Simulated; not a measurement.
# The cost of calculations on PbBrF

The system is a crystal of composition PbBrF. A run at the r²SCAN level (6 atoms, 6×6×4 k mesh) took 39 s, on 1 thread of an Intel Xeon at 2.5 GHz (Skylake/Cascade Lake). Every run below took under five minutes.

Cell: 6 atoms, space group P6_3mc, edges of 4.264, 4.264 and 10.372 Å, angles of 90°, 90° and 120°, 27.22 Å³ per atom. Single points with forces and stress, computed with an electronic-structure code. Settings: a 6×6×4 k mesh; no spin polarisation. Hardware for each run: 1 thread of an Intel Xeon at 2.5 GHz (Skylake/Cascade Lake).
- PBE (plane waves to 420 eV with PAW; also bands on a path, DOS, Bader charges and populations): 3.6 min; gap 3.24 eV, pressure 0.0 GPa, largest force 0.001 eV/Å
- r²SCAN (plane waves to 500 eV with PAW): 39 s; gap 3.64 eV, pressure −1.5 GPa, largest force 0.083 eV/Å

No ratio is drawn from the two times, since the runs differ in settings.

The r²SCAN run was launched with `dft run input.yaml --threads 1 --pin off --max-ram 2560MiB --backend cpu --events-out ev --progress --plain --runs-dir out`.

Times are wall-clock times, each measured once on a shared host, where other jobs can slow it. The times of the program are those of a development build of December 2026. Gaps are read on the k mesh, which can miss the band edges. Results belong to these settings; their convergence is not shown here.
